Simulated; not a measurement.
# How long does r²SCAN take for C4H5NO?

C4H5NO (SMILES N#CC1CC1O) has 11 atoms, and is taken here as neutral and with spin multiplicity 1. A run at the r²SCAN-D4/def2-SVP level (109 basis functions) finished in 1.2 s, on 2 threads of an Intel Xeon Platinum 8375C (Ice Lake). Every run below took under ten seconds.

Neighbour distances include: C–O 1.38 Å, C–N 1.14 Å, C–C 1.42 to 1.52 Å, O–H 0.96 Å. Single points, run with an electronic-structure code. Each one ran with 2 threads of an Intel Xeon Platinum 8375C (Ice Lake).

| Method | Basis | Energy (hartree) | Wall time | Notes |
| --- | --- | --- | --- | --- |
| r²SCAN-D4 | def2-SVP (109 functions) | −284.97562 | 1.2 s | no search from other starts |
| HF | STO-3G (35 functions) | −280.04013 | 0.22 s |  |

No ratio is drawn from the two times, since the runs differ in settings.

The r²SCAN-D4/def2-SVP run was launched with `dft run input.yaml --threads 2 --pin off --max-ram 4350MiB --events-out events.jsonl --progress --plain --runs-dir runs`.

Each time is the wall time of a single run on a host shared with other jobs, which makes it rough. The program was a development build of December 2026, and later builds may differ in speed. Unless noted, its times include a search for a lower state from other starts. The results hold for the settings shown, and need not be converged.
